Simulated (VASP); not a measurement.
# How long does r²SCAN take for RbSeI3?

The system is a crystal of composition RbSeI3. A run at the r²SCAN level (10 atoms, 3×3×3 k mesh) took 9.1 min in VASP, with 1 MPI rank on an AMD EPYC (Zen 5). Every run below took under ten minutes.

Cell: 10 atoms, space group P6_3/mmc, edges of 8.083, 8.083 and 6.904 Å, angles of 90°, 90° and 60°, 39.07 Å³ per atom. Single points with forces and stress, computed with VASP 6.6.1. Settings: a 3×3×3 k mesh; no spin polarisation. Hardware for each run: 1 MPI rank on an AMD EPYC (Zen 5).
- PBEsol (plane waves to 500 eV with PAW (I, Rb_sv, Se)): 2.0 min; no gap, pressure 3.8 GPa, largest force 2.061 eV/Å
- revPBE (plane waves to 500 eV with PAW (I, Rb_sv, Se); also fields on a grid): 2.2 min; no gap, pressure 6.4 GPa, largest force 2.392 eV/Å
- r²SCAN (plane waves to 550 eV with PAW (I, Rb_sv, Se)): 9.1 min; no gap, pressure 5.1 GPa, largest force 2.389 eV/Å

No ratio to PBEsol is drawn for r²SCAN, since the runs differ in settings. The forces show that the atoms are well away from equilibrium. The time of r²SCAN includes a first step with PBE, which took 2.4 min.

Each step of the r²SCAN run was launched with `mpirun -np 1 vasp_std > vasp.out`.

Times are wall-clock times, each measured once on a host shared with other jobs, which makes it rough. Results belong to these settings; their convergence is not shown here.
